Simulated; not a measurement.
# How long does CCSD(T) take for AsPH?

AsPH has 3 atoms, and is taken here as neutral and with spin multiplicity 4, which need not be its ground state. A run at the CCSD(T)/def2-QZVPP level (189 basis functions) needed 7.6 min, on 1 thread of an Arm Neoverse V1. Every run below took under ten minutes.

Neighbour distances: As–P 2.38 Å, As–H 1.53 Å. Single points, computed with an electronic-structure code.

| Method | Basis | Energy (hartree) | Correlation energy (hartree) | Wall time | Hardware | Notes |
| --- | --- | --- | --- | --- | --- | --- |
| BLYP | def2-QZVPP (189 functions) | −2577.85859 | – | 12 s | 1 thread, Arm Neoverse V1 | unrestricted |
| PBE | def2-QZVPP (189 functions) | −2577.31162 | – | 12 s | 1 thread, Arm Neoverse V1 | unrestricted |
| B97M-V | def2-QZVPP (189 functions) | −2577.29428 | – | 46 s | 1 thread, Arm Neoverse V1 | unrestricted |
| r²SCAN | def2-QZVPP (189 functions) | −2577.76873 | – | 29 s | 1 thread, Arm Neoverse V1 | unrestricted |
| HF | def2-QZVPP (189 functions) | −2575.54243 | – | 12 s | 1 thread, Arm Neoverse V1 | unrestricted |
| B3LYP | def2-QZVPP (189 functions) | −2577.86560 | – | 11 s | 1 thread, Arm Neoverse V1 | unrestricted |
| PBE0 | def2-QZVPP (189 functions) | −2577.40234 | – | 11 s | 1 thread, Arm Neoverse V1 | unrestricted |
| ωB97M-V | def2-QZVPP (189 functions) | −2577.64726 | – | 29 s | 1 thread, Arm Neoverse V1 | unrestricted |
| B2PLYP | def2-QZVPP (189 functions) | −2577.26722 | – | 19 s | 1 thread, Arm Neoverse V1 | 19 frozen orbitals; unrestricted |
| CCSD(T) | def2-TZVPP (104 functions) | −2575.74609 | −0.26970 | 4.3 s | 1 × NVIDIA H100 + 2 threads, AMD EPYC 7R13 (Zen 3) | 19 frozen orbitals; restricted open-shell |
| CCSD(T) | def2-QZVPP (189 functions) | −2575.81668 | −0.28559 | 7.6 min | 1 thread, Arm Neoverse V1 | 19 frozen orbitals; restricted open-shell |

No ratio to PBE/def2-QZVPP is drawn for the higher levels, because of different hardware or settings or searches for a lower state.

The CCSD(T)/def2-QZVPP run was launched with `dft run in.yaml --threads 1 --pin off --events-out ev --progress --plain --max-ram 2393MiB`.

Each time is the wall time of a single run on a shared host, where other jobs can slow it. Other jobs may have used the GPU too. The program was a development build of December 2026, and later builds may differ in speed. Unless noted, its times include a search for a lower state from other starts. The results hold for the settings shown, and need not be converged.
